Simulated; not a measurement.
# The cost of calculations on C5H5F2N

C5H5F2N (SMILES FC(F)c1ccc[nH]1) has 13 atoms, and is taken here as neutral and with spin multiplicity 3, which need not be its ground state. A run at the PBE0/def2-SVPD level (206 basis functions) needed 18 s, on 4 threads of an Arm Neoverse V1. Every run below took under a minute.

Neighbour distances include: C–F 1.38 Å, C–N 1.37 to 1.38 Å, C–C 1.39 to 1.48 Å, N–H 1.02 Å. Single point, computed with an electronic-structure code. Settings: def2-SVPD (206 functions); unrestricted. PBE0 took 18 s on 4 threads of an Arm Neoverse V1. Result: energy −447.04272 hartree.

Another geometry was used too. Neighbour distances include: C–F 1.37 Å, C–N 1.35 to 1.36 Å, C–C 1.37 to 1.48 Å, N–H 1.01 Å. Single point, run with an electronic-structure code. Settings: def2-SVP (137 functions); unrestricted; no search from other starts. r²SCAN-D4 took 4.8 s on 4 threads of an Arm Neoverse V1. Result: energy −447.25306 hartree.

The PBE0/def2-SVPD run was launched with `dft run input.yaml --threads 4 --pin off --max-ram 7830MiB --events-out events.jsonl --progress --plain --runs-dir runs`.

Times are wall-clock times, each measured once on a shared host, where other jobs can slow it. The program was a development build of December 2026, and later builds may differ in speed. Unless noted, its times include a search for a lower state from other starts. The results hold for the settings shown, and need not be converged.
